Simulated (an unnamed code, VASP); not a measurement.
# Na2GeH4: results and run times by method

The system is a crystal of composition Na2GeH4. A relaxation of cell and atoms at the r²SCAN+rVV10 level (7 atoms, 6×6×6 k mesh) needed 2.7 min in the unnamed code, on 4 threads of an Arm Neoverse V1.

Starting cell: 7 atoms, space group I-4, edges of 6.958 Å, angles of 138.4°, 138.4° and 60.4°, 21.03 Å³ per atom. Relaxation of cell and atoms, computed with the unnamed code. Further output: fields on a grid. Settings: plane waves to 500 eV with PAW; a 6×6×6 k mesh; no spin polarisation. r²SCAN+rVV10 took 2.7 min on 4 threads of an Arm Neoverse V1. Result: relaxed volume 19.84 Å³/atom, no gap.

The cell is the same as at the start above. Single point with forces and stress, computed with VASP 6.6.1. Settings: plane waves to 500 eV with PAW (Ge_d, H, Na_pv); a 6×6×6 k mesh; no spin polarisation; PBEsol. Result: gap 0.11 eV, pressure −0.1 GPa, largest force 0.025 eV/Å.

The r²SCAN+rVV10 run was launched with `dft run input.yaml --threads 4 --pin off --max-ram 4608MiB --backend cpu --events-out ev --progress --plain --runs-dir out`.

Each time is the wall time of a single run on a host shared with other jobs, which makes it rough. The times of the unnamed code are those of a development build of December 2026. Gaps are read on the k mesh, which can miss the band edges. Results belong to these settings; their convergence is not shown here.
